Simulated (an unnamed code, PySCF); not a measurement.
# Timings for C3H2Cl3F: r²SCAN and more

C3H2Cl3F (SMILES C=C(F)C(Cl)(Cl)Cl) has 9 atoms, and is taken here as neutral and with spin multiplicity 1.

Neighbour distances: C–Cl 1.76 to 1.79 Å, C–F 1.34 Å, C–C 1.32 to 1.50 Å, C–H 1.07 to 1.08 Å. Single points, run with the unnamed code. Hardware for each run: 2 threads of an Intel Xeon at 2.7 GHz.

| Method | Basis | Energy (hartree) | Wall time | Notes |
| --- | --- | --- | --- | --- |
| r²SCAN-D4 | def2-SVP (120 functions) | −1595.12908 | 2.3 s | no search from other starts |
| HF | STO-3G (49 functions) | −1575.08414 | 0.39 s |  |

Neighbour distances: C–Cl 1.76 to 1.79 Å, C–F 1.34 Å, C–C 1.32 to 1.50 Å, C–H 1.07 to 1.08 Å. Single point, computed with PySCF 2.14.0 (with in-house routines). Settings: def2-SVP (120 functions); density fitting; continuum solvent, chloroform. B3LYP result: energy −1595.35622 hartree, HOMO–LUMO gap 6.75 eV, dipole 2.03 D.

The r²SCAN-D4/def2-SVP run was launched with `dft run input.yaml --threads 2 --pin off --max-ram 4350MiB --events-out events.jsonl --progress --plain --runs-dir runs`.

Each time is the wall time of a single run on a shared host, where other jobs can slow it. The unnamed code was a development build of December 2026, and later builds may differ in speed. Unless noted, its times include a search for a lower state from other starts. Results belong to these settings; their convergence is not shown here.
